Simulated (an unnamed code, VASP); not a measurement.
# What r²SCAN cost for BaH2

The system is a crystal of composition BaH2. A relaxation of cell and atoms at the r²SCAN+rVV10 level (6 atoms, 8×8×8 k mesh) needed 84 s in the unnamed code, on 2 threads of an Arm Neoverse V2.

Starting cell: 6 atoms, space group I4_1/amd, edges of 7.985 Å, angles of 145.3°, 145.3° and 49.9°, 27.36 Å³ per atom. Relaxation of cell and atoms, run with the unnamed code. Settings: plane waves to 500 eV with PAW; an 8×8×8 k mesh; no spin polarisation. r²SCAN+rVV10 took 84 s on 2 threads of an Arm Neoverse V2. Result: relaxed volume 28.33 Å³/atom, gap 2.91 eV.

The cell is the same as at the start above. Single point with forces and stress, run with VASP 6.6.1. Settings: plane waves to 500 eV with PAW (Ba_sv, H); a 6×6×6 k mesh; no spin polarisation; PBEsol. Result: gap 2.53 eV, pressure 0.3 GPa, largest force 0.010 eV/Å.

The r²SCAN+rVV10 run was launched with `dft run input.yaml --threads 2 --pin off --max-ram 2211MiB --backend cpu --events-out ev --progress --plain --runs-dir out`.

Each time is the wall time of a single run on a host shared with other jobs, which makes it rough. The unnamed code was a development build of December 2026, and later builds may differ in speed. Gaps are read on the k mesh, which can miss the band edges. The results hold for the settings shown, and need not be converged.
